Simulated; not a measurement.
# Timings for SiN2H2OClF: PBE, CCSD(T) and more

SiN2H2OClF (SMILES N[Si]Cl.O=NF) has 8 atoms, and is taken here as neutral and with spin multiplicity 1. A run at the CCSD(T)/def2-SVP level (102 basis functions) took 21 s, on 1 thread of an Intel Xeon at 2.7 GHz. Every run below took under a minute.

Neighbour distances include: Si–Cl 2.11 Å, Si–N 1.69 Å, N–F 1.60 Å, N–O 1.15 Å. No bond of normal length joins SiNH2Cl and NOF, which come within 2.15 Å. Single points, run with an electronic-structure code. Settings: def2-SVP (102 functions). Each one ran with 1 thread of an Intel Xeon at 2.7 GHz.

| Method | Energy (hartree) | Correlation energy (hartree) | Wall time | Notes |
| --- | --- | --- | --- | --- |
| PBE | −1034.33356 | – | 2.1 s |  |
| SVWN5 | −1030.28649 | – | 1.7 s |  |
| B97M-V | −1034.66200 | – | 9.6 s |  |
| HF | −1032.21090 | – | 1.7 s |  |
| B3LYP | −1034.96770 | – | 4.5 s |  |
| HSE06 | −1034.34182 | – | 3.6 s |  |
| ωB97M-V | −1034.81913 | – | 13 s |  |
| B2PLYP | −1034.42349 | – | 8.4 s | 14 frozen orbitals |
| MP2 | −1033.16336 | −0.95245 | 4.8 s | 14 frozen orbitals |
| RPA@PBE | −1033.59305 | −1.45780 | 7.5 s | 14 frozen orbitals |
| CCSD(T) | −1033.22454 | −1.01364 | 21 s | 14 frozen orbitals |

With matching settings and hardware, ωB97M-V took about 6.1 times as long as PBE, B2PLYP about 4.1 times and MP2 about 2.3 times. No ratio to PBE is drawn for RPA@PBE or CCSD(T), since the runs differ in settings. MP2 gives 94 % of the correlation energy of CCSD(T).

The CCSD(T) run was launched with `dft run molecule.yaml --threads 1 --pin off --max-ram 2610MiB --events-out events.jsonl --progress --plain --runs-dir runs`.

Each time is the wall time of a single run on a host shared with other jobs, which makes it rough. The program was a development build of December 2026, and later builds may differ in speed. Unless noted, its times include a search for a lower state from other starts. The results hold for the settings shown, and need not be converged.
